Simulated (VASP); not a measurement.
# The cost of calculations on Pd3I

The system is a periodic cell of composition Pd3I. A run at the r²SCAN level (4 atoms, 5×5×6 k mesh) took 5.1 min in VASP, with 1 MPI rank on an Intel Xeon 6975P-C (Granite Rapids).

Cell: 4 atoms, edges of 4.924 Å, angles of 128.3°, 128.3° and 76.1°, 17.87 Å³ per atom. Single points with forces and stress, computed with VASP 6.6.1. Settings: plane waves to 520 eV with PAW (I, Pd); no spin polarisation.
- LDA+U (8×8×10 mesh; U = 7 eV on Pd): 13 min with 1 MPI rank on an AMD EPYC (Zen 5); no gap, pressure −21.2 GPa, largest force 0.047 eV/Å
- PBE (9×9×9 mesh; also fields on a grid): 11 min with 1 MPI rank on an Intel Xeon Platinum 8559C (Emerald Rapids); no gap, pressure −0.3 GPa, largest force 0.240 eV/Å
- r²SCAN (5×5×6 mesh): 5.1 min with 1 MPI rank on an Intel Xeon 6975P-C (Granite Rapids); no gap, pressure −1.9 GPa, largest force 0.232 eV/Å

No ratio to PBE is drawn for r²SCAN, since the runs differ in hardware and settings. The time of r²SCAN includes a first step with PBE, which took 73 s.

Each step of the r²SCAN run was launched with `mpirun -np 1 vasp_std > vasp.out`.

Each time is the wall time of a single run on a shared host, where other jobs can slow it. The results hold for the settings shown, and need not be converged.
